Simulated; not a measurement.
The cost of calculations on B2SiH2BrF

B2SiH2BrF has 7 atoms, and is taken here as neutral and with spin multiplicity 1. A run at the CCSD(T)/def2-SVP level (102 basis functions) took 8.4 s, on 2 threads of an Intel Xeon Platinum 8259CL (Cascade Lake). Every run below took under ten seconds.

Neighbour distances include: B–Br 1.92 Å, B–Si 1.88 to 2.06 Å, B–F 1.32 Å, B–B 1.62 Å. Single points, run with an electronic-structure code. Each one ran with 2 threads of an Intel Xeon Platinum 8259CL (Cascade Lake).

Method   Basis                       Energy (hartree)  Correlation energy (hartree)  Wall time  Notes
MP2      def2-TZVPP (211 functions)  −3012.21656       −0.84911                      6.9 s      17 frozen orbitals
CCSD(T)  def2-SVP (102 functions)    −3011.51013       −0.73877                      8.4 s      17 frozen orbitals

No cost ratio is given, since the runs differ in settings.

The CCSD(T)/def2-SVP run was launched with:
    dft run input.yaml --threads 2 --pin off --max-ram 4350MiB --events-out events.jsonl --progress --plain --runs-dir runs

Times are wall-clock times, each measured once on a host shared with other jobs, which makes it rough. The program was a development build of December 2026, and later builds may differ in speed. Unless noted, its times include a search for a lower state from other starts. Results belong to these settings; their convergence is not shown here.
